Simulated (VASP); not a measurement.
# MgNb2O5: results and run times by method

The system is a crystal of composition MgNb2O5. A run at the r²SCAN level (8 atoms, 10×10×4 k mesh) needed 27 min in VASP, with 1 MPI rank on an Intel Xeon.

Cell: 8 atoms, space group C2/m, edges of 4.125, 4.125 and 7.405 Å, angles of 100.5°, 100.5° and 43.9°, 10.71 Å³ per atom. Single points with forces and stress, run with VASP 6.6.1. Settings: a 10×10×4 k mesh; no spin polarisation. Each run used 1 MPI rank on an Intel Xeon.

| Method | Basis | Gap (eV) | Pressure (GPa) | Largest force (eV/Å) | Wall time | Notes |
| --- | --- | --- | --- | --- | --- | --- |
| PBE | PAW (Mg, Nb_sv, O), 600 eV | 0.77 | −0.6 | 0.019 | 6.9 min | also fields on a grid |
| r²SCAN | PAW (Mg, Nb_sv, O), 660 eV | 0.98 | −5.1 | 0.266 | 27 min |  |

No cost ratio is given, since the runs differ in settings. The time of r²SCAN includes a first step with PBE, which took 7.6 min.

Each step of the r²SCAN run was launched with `mpirun -np 1 vasp_std > vasp.out`.

Times are wall-clock times, each measured once on a shared host, where other jobs can slow it. Gaps are read on the k mesh, which can miss the band edges. The results hold for the settings shown, and need not be converged.
